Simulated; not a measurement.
# What PBE and PBE-QIDH cost for Ti2Cl2

Ti2Cl2 has 4 atoms, and is taken here as neutral and with spin multiplicity 3, which need not be its ground state. A run at the PBE-QIDH/def2-TZVP level (164 basis functions) needed 23 s, on 4 threads of an Arm Neoverse V1, building on an earlier run. Every run below took under a minute.

Neighbour distances: Ti–Ti 2.06 Å, Ti–Cl 2.43 Å. Single points, computed with an electronic-structure code. Settings: def2-TZVP (164 functions); unrestricted; no search from other starts; started from an earlier run. Each one ran with 4 threads of an Arm Neoverse V1.
- PBE-D4: 6.0 s; energy −2618.61475 hartree
- r²SCAN-D4: 30 s; energy −2619.28889 hartree
- HF: 13 s; energy −2615.91700 hartree
- PBE0-D4: 14 s; energy −2618.68450 hartree
- PBE-QIDH (20 frozen orbitals): 23 s; energy −2618.21381 hartree

No ratio to PBE-D4 is drawn for r²SCAN-D4, PBE0-D4 or PBE-QIDH, because of a start from an earlier run. ⟨S²⟩ of the unrestricted determinant reaches 3.75, against 2.00 for a pure spin state.

The PBE-QIDH run was launched with `dft run in.yaml --threads 4 --pin off --events-out ev --progress --plain --max-ram 4787MiB`.

Each time is the wall time of a single run on a shared host, where other jobs can slow it. The program was a development build of December 2026, and later builds may differ in speed. Results belong to these settings; their convergence is not shown here.
